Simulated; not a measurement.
CO: results and run times by method

CO (SMILES [C+]#[O+]) has 2 atoms, and is taken here with a charge of +2 and with spin multiplicity 1. A run at the CCSD(T)/def2-QZVPP level (112 basis functions) took 35 s, on 1 thread of an Intel Xeon at 2.5 GHz (Skylake/Cascade Lake). Every run below took under a minute.

Neighbour distances: C–O 1.13 Å. Single points, computed with an electronic-structure code. Each run used 1 thread of an Intel Xeon at 2.5 GHz (Skylake/Cascade Lake).

Method     Basis                       Energy (hartree)  Correlation energy (hartree)  Wall time  Notes
LDA        def2-TZVPP                  −110.93297        –                             1.6 s
PBE-D4     def2-TZVPP                  −111.70986        –                             2.0 s
r²SCAN-D4  def2-TZVPP                  −111.75510        –                             4.0 s
B3LYP-D4   def2-TZVPP                  −111.80884        –                             1.5 s
PBE0-D4    def2-SVP (28 functions)     −111.54677        –                             0.68 s
ωB97M-V    def2-TZVPP                  −111.79158        –                             4.1 s
B2PLYP     def2-TZVPP                  −111.76069        –                             5.0 s      2 frozen orbitals
CCSD(T)    def2-TZVPP                  −111.64371        −0.40011                      11 s       2 frozen orbitals
CCSD(T)    def2-QZVPP (112 functions)  −111.66724        −0.41861                      35 s       2 frozen orbitals

No ratio to PBE-D4/def2-TZVPP is drawn for the higher levels, because of different settings or possibly different loads on the hosts. The T1 diagnostic reaches 0.080, so coupled cluster is less dependable here than usual. A busy host probably lengthened the run of B2PLYP/def2-TZVPP.

The CCSD(T)/def2-QZVPP run was launched with:
    dft run input.yaml --threads 1 --pin off --max-ram 2560MiB --backend cpu --events-out ev --progress --plain --runs-dir out

Times are wall-clock times, each measured once on a host shared with other jobs, which makes it rough. The program was a development build of December 2026, and later builds may differ in speed. Unless noted, its times include a search for a lower state from other starts. The results hold for the settings shown, and need not be converged.
